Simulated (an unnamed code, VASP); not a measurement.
# How long does r²SCAN take for Ti12?

The system is an interface cell of composition Ti12. A relaxation of the atoms and part of the cell at the r²SCAN+rVV10 level (12 atoms, 21×21×4 k mesh) needed 4.7 min in the unnamed code, on 4 threads of an Intel Xeon 6975P-C (Granite Rapids).

Starting cell: 12 atoms, edges of 2.924, 2.924 and 27.828 Å, angles of 90°, 90° and 120°. Relaxation of the atoms and part of the cell, computed with the unnamed code. Further output: fields on a grid. Settings: plane waves to 500 eV with PAW (an earlier set); a 21×21×4 k mesh; no spin polarisation. r²SCAN+rVV10 took 4.7 min on 4 threads of an Intel Xeon 6975P-C (Granite Rapids). Result: no gap.

Another structure of this composition: 12 atoms, edges of 2.936, 2.936 and 27.987 Å, angles of 90°, 90° and 120°. Single point with forces and stress, computed with VASP 6.6.1. Settings: plane waves to 400 eV with PAW (Ti_sv); an 18×18×3 k mesh; no spin polarisation; PBE. Result: no gap.

The r²SCAN+rVV10 run was launched with `dft run input.yaml --threads 4 --pin off --max-ram 10240MiB --backend cpu --events-out ev --progress --plain --runs-dir out`.

Times are wall-clock times, each measured once on a host shared with other jobs, which makes it rough. The times of the unnamed code are those of a development build of December 2026. The results hold for the settings shown, and need not be converged.
